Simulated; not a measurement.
# Timings for GeH2Se2F2: revPBE and HSE06

GeH2Se2F2 has 7 atoms, and is taken here with a charge of +1 and with spin multiplicity 2. A run at the HSE06-D4/def2-TZVPD level (266 basis functions) took 17 s, on 4 threads of an AMD EPYC 9R45 (Zen 5). Every run below took under a minute.

Neighbour distances: Ge–Se 2.32 Å, Ge–F 1.72 to 1.73 Å, Se–H 1.47 Å. Single points, computed with an electronic-structure code. Hardware for each run: 4 threads of an AMD EPYC 9R45 (Zen 5).

| Method | Basis | Energy (hartree) | Wall time | Notes |
| --- | --- | --- | --- | --- |
| revPBE-D4 | ANO-RCC-VTZP (217 functions) | −7159.09196 | 8.5 s | restricted open-shell; density fitting; also forces |
| HSE06-D4 | def2-TZVPD (266 functions) | −7079.86285 | 17 s | unrestricted |

No ratio is drawn from the two times, since the runs differ in settings.

The HSE06-D4/def2-TZVPD run was launched with `dft run in.yaml --threads 4 --pin off --events-out ev --progress --plain --max-ram 11315MiB`.

Times are wall-clock times, each measured once on a shared host, where other jobs can slow it. The times of the program are those of a development build of December 2026. Unless noted, its times include a search for a lower state from other starts. The results hold for the settings shown, and need not be converged.
